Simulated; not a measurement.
# What BLYP and CCSD(T) cost for CH6O3SZr

CH6O3SZr (SMILES C[S][Zr]([OH])([OH])[OH]) has 12 atoms, and is taken here as neutral and with spin multiplicity 1. A run at the CCSD(T)/def2-SVP level (135 basis functions) finished in 34 s, on 4 threads of an Arm Neoverse V1.

Neighbour distances include: Zr–S 2.46 Å, Zr–O 1.92 to 1.93 Å, C–S 1.83 Å, O–H 0.95 Å. Single points, computed with an electronic-structure code. Settings: core potential. Hardware for each run: 4 threads of an Arm Neoverse V1.

| Method | Basis | Energy (hartree) | Correlation energy (hartree) | HOMO–LUMO gap (eV) | Dipole (D) | Wall time | Notes |
| --- | --- | --- | --- | --- | --- | --- | --- |
| BLYP-D4 | def2-TZVPP (306 functions) | −712.95914 | – | 3.92 | – | 4.3 s |  |
| revPBE-D4 | def2-TZVPP (306 functions) | −712.92744 | – | 4.00 | – | 4.0 s |  |
| B97M-V | def2-TZVPP (306 functions) | −712.86299 | – | 4.49 | – | 19 s |  |
| r²SCAN-D4 | def2-TZVPP (306 functions) | −712.89125 | – | 4.42 | 2.98 | 10 s | also forces |
| HSE06-D4 | def2-TZVPP (306 functions) | −712.56554 | – | 5.25 | – | 7.0 s |  |
| PBE0-D4 | def2-TZVPP (306 functions) | −712.58721 | – | 6.03 | – | 6.5 s |  |
| r²SCANh-D4 | def2-TZVPP (306 functions) | −712.85583 | – | 5.18 | – | 11 s |  |
| PBE-QIDH | def2-TZVPP (306 functions) | −712.40266 | – | – | – | 12 s | 9 frozen orbitals |
| MP2 | def2-TZVPP (306 functions) | −711.83304 | −1.43441 | – | – | 7.0 s | 9 frozen orbitals |
| RPA@PBE | def2-TZVPP (306 functions) | −712.52123 | −2.21571 | – | – | 12 s | 9 frozen orbitals |
| CCSD(T) | def2-SVP (135 functions) | −711.07793 | −1.15967 | – | – | 34 s | 9 frozen orbitals |

On like hardware and at like settings, PBE-QIDH/def2-TZVPP took about 2.8 times as long as BLYP-D4/def2-TZVPP, MP2/def2-TZVPP about 1.6 times and RPA@PBE/def2-TZVPP about 2.8 times. No ratio to BLYP-D4/def2-TZVPP is drawn for r²SCAN-D4/def2-TZVPP or CCSD(T)/def2-SVP, since the runs differ in settings.

The CCSD(T)/def2-SVP run was launched with `dft run in.yaml --threads 4 --pin off --events-out ev --progress --plain --max-ram 11315MiB`.

Each time is the wall time of a single run on a shared host, where other jobs can slow it. The times of the program are those of a development build of December 2026. Unless noted, its times include a search for a lower state from other starts. The results hold for the settings shown, and need not be converged.
